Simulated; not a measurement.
# What BLYP and CCSD(T) cost for ZnBr4

ZnBr4 has 5 atoms, and is taken here as neutral and with spin multiplicity 1. A run at the CCSD(T)/def2-SVP level (159 basis functions) took 60 s, on 4 threads of an Arm Neoverse V1, building on an earlier run. Every run below took under five minutes.

Neighbour distances: Br–Br 2.38 Å, Zn–Br 2.23 to 2.63 Å. Single points, computed with an electronic-structure code. Settings: no search from other starts. Each one ran with 4 threads of an Arm Neoverse V1.

| Method | Basis | Energy (hartree) | Correlation energy (hartree) | HOMO–LUMO gap (eV) | Wall time | Notes |
| --- | --- | --- | --- | --- | --- | --- |
| BLYP-D4 | def2-TZVP (240 functions) | −12076.34212 | – | 2.14 | 4.2 s | started from an earlier run |
| revPBE-D4 | def2-TZVP (240 functions) | −12075.14704 | – | 2.19 | 3.8 s | started from an earlier run |
| r²SCAN-D4 | def2-TZVP (240 functions) | −12076.06920 | – | 2.42 | 9.0 s | started from an earlier run |
| HF | STO-3G (90 functions) | −11935.99455 | – | 6.92 | 2.9 s |  |
| HSE06-D4 | def2-TZVP (240 functions) | −12074.72271 | – | 3.34 | 10 s | started from an earlier run |
| PBE0-D4 | def2-TZVP (240 functions) | −12074.70563 | – | 4.09 | 10 s | started from an earlier run |
| MP2 | def2-TZVP (240 functions) | −12069.09860 | −1.51603 | – | 12 s | 45 frozen orbitals; started from an earlier run |
| CCSD(T) | def2-SVP (159 functions) | −12067.30871 | −1.23526 | – | 60 s | 45 frozen orbitals; started from an earlier run |

No ratio to BLYP-D4/def2-TZVP is drawn for the higher levels, because of different settings or a start from an earlier run.

The CCSD(T)/def2-SVP run was launched with `dft run in.yaml --threads 4 --pin off --events-out ev --progress --plain --max-ram 4787MiB`.

Each time is the wall time of a single run on a shared host, where other jobs can slow it. The program was a development build of December 2026, and later builds may differ in speed. Results belong to these settings; their convergence is not shown here.
